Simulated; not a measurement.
# How long does r²SCAN take for CH5AlOSi?

CH5AlOSi has 9 atoms, and is taken here as neutral and with spin multiplicity 1. A run at the r²SCAN-D4/def2-SVP level (89 basis functions) finished in 1.6 s, on 2 threads of an Arm Neoverse V1.

Neighbour distances include: Al–Si 2.45 Å, Al–O 1.65 Å, Si–C 1.89 Å, Al–C 2.06 Å. Single points, computed with an electronic-structure code. Hardware for each run: 2 threads of an Arm Neoverse V1.

| Method | Basis | Energy (hartree) | Wall time | Notes |
| --- | --- | --- | --- | --- |
| r²SCAN-D4 | def2-SVP (89 functions) | −647.86533 | 1.6 s | no search from other starts |
| HF | STO-3G (33 functions) | −638.68467 | 0.12 s |  |

No ratio is drawn from the two times, since the runs differ in settings.

The r²SCAN-D4/def2-SVP run was launched with `dft run input.yaml --threads 2 --pin off --max-ram 4350MiB --events-out events.jsonl --progress --plain --runs-dir runs`.

Each time is the wall time of a single run on a shared host, where other jobs can slow it. The times of the program are those of a development build of December 2026. Unless noted, its times include a search for a lower state from other starts. Results belong to these settings; their convergence is not shown here.
